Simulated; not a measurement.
# The cost of calculations on Li2H3

Li2H3 has 5 atoms, and is taken here with a charge of +1 and with spin multiplicity 1. A run at the CCSD(T)/def2-TZVPP level (80 basis functions) finished in 0.55 s, on 4 threads of an Arm Neoverse V1, building on an earlier run. Every run below took under ten seconds.

Neighbour distances: Li–Li 2.57 Å, Li–H 1.69 to 1.98 Å, H–H 0.76 Å. Single points, computed with an electronic-structure code. Each run used 4 threads of an Arm Neoverse V1.

| Method | Basis | Energy (hartree) | Correlation energy (hartree) | HOMO–LUMO gap (eV) | Wall time | Notes |
| --- | --- | --- | --- | --- | --- | --- |
| PBE-D4 | def2-TZVP (46 functions) | −16.54264 | – | 4.55 | 0.20 s | no search from other starts; started from an earlier run |
| r²SCAN-D4 | def2-TZVP (46 functions) | −16.58764 | – | 5.55 | 0.60 s | no search from other starts; started from an earlier run |
| PBE0-D4 | def2-TZVP (46 functions) | −16.55565 | – | 6.38 | 0.25 s |  |
| CCSD(T) | def2-TZVPP (80 functions) | −16.57360 | −0.14628 | – | 0.55 s | no frozen orbitals; no search from other starts; started from an earlier run |

No ratio to PBE-D4/def2-TZVP is drawn for r²SCAN-D4/def2-TZVP, PBE0-D4/def2-TZVP or CCSD(T)/def2-TZVPP, because of different settings or a start from an earlier run.

The CCSD(T)/def2-TZVPP run was launched with `dft run in.yaml --threads 4 --pin off --events-out ev --progress --plain --max-ram 3916MiB`.

Times are wall-clock times, each measured once on a shared host, where other jobs can slow it. The times of the program are those of a development build of December 2026. Unless noted, its times include a search for a lower state from other starts. Results belong to these settings; their convergence is not shown here.
